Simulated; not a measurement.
# What BLYP and CCSD(T) cost for C2H2FI

C2H2FI (SMILES FC=CI) has 6 atoms, and is taken here as neutral and with spin multiplicity 3, which need not be its ground state. A run at the CCSD(T)/def2-SVP level (78 basis functions) finished in 82 s, on 1 thread of an Arm Neoverse V2. Every run below took under five minutes.

Neighbour distances: C–I 2.06 Å, C–F 1.33 Å, C–C 1.32 Å, C–H 1.08 Å. Single points, computed with an electronic-structure code. Settings: def2-SVP (78 functions); unrestricted; core potential. Each one ran with 1 thread of an Arm Neoverse V2.

| Method | Energy (hartree) | Correlation energy (hartree) | Wall time | Notes |
| --- | --- | --- | --- | --- |
| BLYP | −474.53081 | – | 23 s |  |
| revPBE | −474.61877 | – | 20 s |  |
| r²SCAN | −474.65624 | – | 42 s |  |
| HF | −472.67626 | – | 14 s |  |
| B3LYP | −474.71872 | – | 26 s |  |
| PBE0 | −474.45207 | – | 14 s |  |
| ωB97M-V | −474.53470 | – | 3.0 min |  |
| B2PLYP | −474.17599 | – | 26 s | 7 frozen orbitals |
| MP2 | −473.19734 | −0.52108 | 11 s | 7 frozen orbitals |
| RPA@PBE | −473.47502 | −0.87549 | 40 s | 7 frozen orbitals |
| CCSD(T) | −473.24836 | −0.57210 | 82 s | 7 frozen orbitals |

No ratio to BLYP is drawn for the higher levels, because of different settings or searches for a lower state. MP2 gives 91 % of the correlation energy of CCSD(T).

The CCSD(T) run was launched with `dft run input.yaml --threads 1 --pin off --max-ram 2610MiB --events-out events.jsonl --progress --plain --runs-dir runs`.

Times are wall-clock times, each measured once on a host shared with other jobs, which makes it rough. The program was a development build of December 2026, and later builds may differ in speed. Unless noted, its times include a search for a lower state from other starts. The results hold for the settings shown, and need not be converged.
